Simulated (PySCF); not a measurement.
# What revPBE and PBE0 cost for C7H7FS

C7H7FS (SMILES CSC=C1C=CC=C1F) has 16 atoms, and is taken here as neutral and with spin multiplicity 1. An NMR calculation at the PBE0/pcSseg-1 level (195 basis functions) needed 32 s in PySCF, on 1 thread of an Arm Neoverse V1.

Neighbour distances: C–S 1.72 to 1.82 Å, C–F 1.35 Å, C–C 1.35 to 1.45 Å, C–H 1.07 to 1.09 Å. NMR calculations, computed with PySCF 2.14.0 (with in-house routines). Settings: density fitting. Hardware for each run: 1 thread of an Arm Neoverse V1.

| Method | Basis | Mean C shielding (ppm) | Mean H shielding (ppm) | HOMO–LUMO gap (eV) | Wall time | Notes |
| --- | --- | --- | --- | --- | --- | --- |
| revPBE | MINI (56 functions) | 124.1 | 26.04 | 2.18 | 13 s | also field gradients and a triplet excitation |
| PBE0 | pcSseg-1 (195 functions) | 67.6 | 27.08 | 4.07 | 32 s |  |
| ωB97X | cc-pVDZ (165 functions) | 86.8 | 27.39 | 8.38 | 30 s |  |

No ratio to revPBE/MINI is drawn for PBE0/pcSseg-1 or ωB97X/cc-pVDZ, since the runs differ in settings.

Times are wall-clock times, each measured once on a host shared with other jobs, which makes it rough. Results belong to these settings; their convergence is not shown here.
